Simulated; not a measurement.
# Timings for Zn15Sn8O32: PBEsol and HSE06

The system is a supercell of composition Zn15Sn8O32 with a charge of −2 per cell. A run at the HSE06 level (55 atoms, 1×1×1 shifted k mesh) took 16 s, on one NVIDIA H100 GPU and 2 threads of an AMD EPYC 7R13 (Zen 3), building on an earlier run. Every run below took under a minute.

Cell: 55 atoms, edges of 8.654, 8.654 and 8.672 Å, angles of 90°, 90° and 87.7°, 11.80 Å³ per atom. Single points with forces, run with an electronic-structure code. Settings: plane waves to 420 eV with PAW (an earlier set); a 1×1×1 shifted k mesh; no spin polarisation; started from an earlier run. Hardware for each run: one NVIDIA H100 GPU and 2 threads of an AMD EPYC 7R13 (Zen 3).

| Method | Gap (eV) | Largest force (eV/Å) | Wall time | Notes |
| --- | --- | --- | --- | --- |
| PBEsol | 2.07 | 0.032 | 3.4 s |  |
| HSE06 | 3.87 | 0.470 | 16 s | also populations and analysis of states |

No cost ratio is given, since the runs differ in settings. From PBEsol to HSE06 the gap goes from 2.07 to 3.87 eV.

Each time is the wall time of a single run on a host shared with other jobs, which makes it rough. Other jobs may have used the GPU too. The program was a development build of December 2026, and later builds may differ in speed. Gaps lie between the cell's highest filled and lowest empty level on the k mesh. The 1×1×1 mesh is coarse, and a denser one would cost more. Results belong to these settings; their convergence is not shown here.
